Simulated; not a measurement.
# What HF and r²SCAN cost for C2AlO

C2AlO (SMILES [C-]#C[O][Al]) has 4 atoms, and is taken here with a charge of −1 and with spin multiplicity 1. A run at the r²SCAN-D4/def2-SVPD level (87 basis functions) took 6.9 s, on 2 threads of an AMD EPYC (Zen 3).

Neighbour distances: Al–O 1.63 Å, C–O 1.39 Å, C–C 1.22 Å. Single points, run with an electronic-structure code. Each one ran with 2 threads of an AMD EPYC (Zen 3).
- r²SCAN-D4 (def2-SVPD, 87 functions; no search from other starts): 6.9 s; energy −393.49506 hartree
- HF (STO-3G, 24 functions): 0.55 s; energy −387.33786 hartree

No ratio is drawn from the two times, since the runs differ in settings. A busy host probably lengthened the run of r²SCAN-D4/def2-SVPD.

The r²SCAN-D4/def2-SVPD run was launched with `dft run input.yaml --threads 2 --pin off --max-ram 4350MiB --events-out events.jsonl --progress --plain --runs-dir runs`.

Each time is the wall time of a single run on a host shared with other jobs, which makes it rough. The times of the program are those of a development build of December 2026. Unless noted, its times include a search for a lower state from other starts. Results belong to these settings; their convergence is not shown here.
